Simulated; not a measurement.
# NaPd3: results and run times by method

The system is a crystal of composition NaPd3. A run at the r²SCAN level (8 atoms, 12×12×8 k mesh) needed 80 s, on 4 threads of an Intel Xeon Platinum 8259CL (Cascade Lake). Every run below took under five minutes.

Cell: 8 atoms, space group P6_3/mmc, edges of 5.695, 5.695 and 4.663 Å, angles of 90°, 90° and 120°, 16.37 Å³ per atom. Single points with forces and stress, computed with an electronic-structure code. Settings: no spin polarisation. Each one ran with 4 threads of an Intel Xeon Platinum 8259CL (Cascade Lake).

| Method | Basis | k mesh | Gap (eV) | Pressure (GPa) | Largest force (eV/Å) | Wall time | Notes |
| --- | --- | --- | --- | --- | --- | --- | --- |
| LDA | PAW, 420 eV | 12×12×8 | none | −10.3 | 0.222 | 54 s | also bands on a path, DOS, Bader charges, populations and fields on a grid |
| PBE | PAW, 420 eV | 6×6×4 | none | 0.1 | 0.008 | 2.6 s |  |
| r²SCAN | PAW, 500 eV | 12×12×8 | none | −3.5 | 0.052 | 80 s | also bands on a path, DOS, Bader charges and populations |

No ratio to PBE is drawn for r²SCAN, since the runs differ in settings.

The r²SCAN run was launched with `dft run input.yaml --threads 4 --pin off --max-ram 8192MiB --backend cpu --events-out ev --progress --plain --runs-dir out`.

Times are wall-clock times, each measured once on a host shared with other jobs, which makes it rough. The times of the program are those of a development build of December 2026. The results hold for the settings shown, and need not be converged.
